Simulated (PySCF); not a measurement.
# What PBE and TPSSh cost for At2

At2 has 2 atoms, and is taken here with a charge of −1 and with spin multiplicity 2. A run at the TPSSh level (52 basis functions) needed 1.5 s in PySCF, on 2 threads of an Arm Neoverse V2, building on an earlier run. Every run below took under ten seconds.

Neighbour distances: At–At 3.51 Å. Single points with forces, run with PySCF 2.14.0. Settings: At def2-SVP with ECP60 (52 functions); unrestricted; density fitting; started from an earlier run. Hardware for each run: 2 threads of an Arm Neoverse V2.

| Method | Energy (hartree) | Wall time |
| --- | --- | --- |
| PBE | −525.12147 | 1.1 s |
| r²SCAN | −525.32028 | 1.3 s |
| HF | −522.80464 | 0.80 s |
| TPSSh | −524.93141 | 1.5 s |

No ratio to PBE is drawn for r²SCAN or TPSSh, because of a start from an earlier run.

The TPSSh run was launched with `OMP_NUM_THREADS=2 python run.py`.

Times are wall-clock times, each measured once on a shared host, where other jobs can slow it. Results belong to these settings; their convergence is not shown here.
